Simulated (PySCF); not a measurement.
# How long does PBE0 take for GaHOF3?

GaHOF3 has 6 atoms, and is taken here with a charge of −1 and with spin multiplicity 1. An NMR calculation at the PBE0/pcSseg-1 level (114 basis functions) needed 23 s in PySCF, on 1 thread of an Arm Neoverse N1. Every run below took under a minute.

Neighbour distances: Ga–F 1.80 to 1.81 Å, Ga–O 1.83 Å, O–H 0.96 Å. NMR calculations, run with PySCF 2.14.0 (with in-house routines). Settings: density fitting. Each run used 1 thread of an Arm Neoverse N1.
- PBE0 (pcSseg-1, 114 functions; also field gradients): 23 s; mean H shielding 32.56 ppm, HOMO–LUMO gap 8.67 eV
- mPW1PW91 (6-31G*, 90 functions): 16 s; mean H shielding 33.37 ppm, HOMO–LUMO gap 8.29 eV

No cost ratio is given, since the runs differ in settings.

Each time is the wall time of a single run on a host shared with other jobs, which makes it rough. The results hold for the settings shown, and need not be converged.
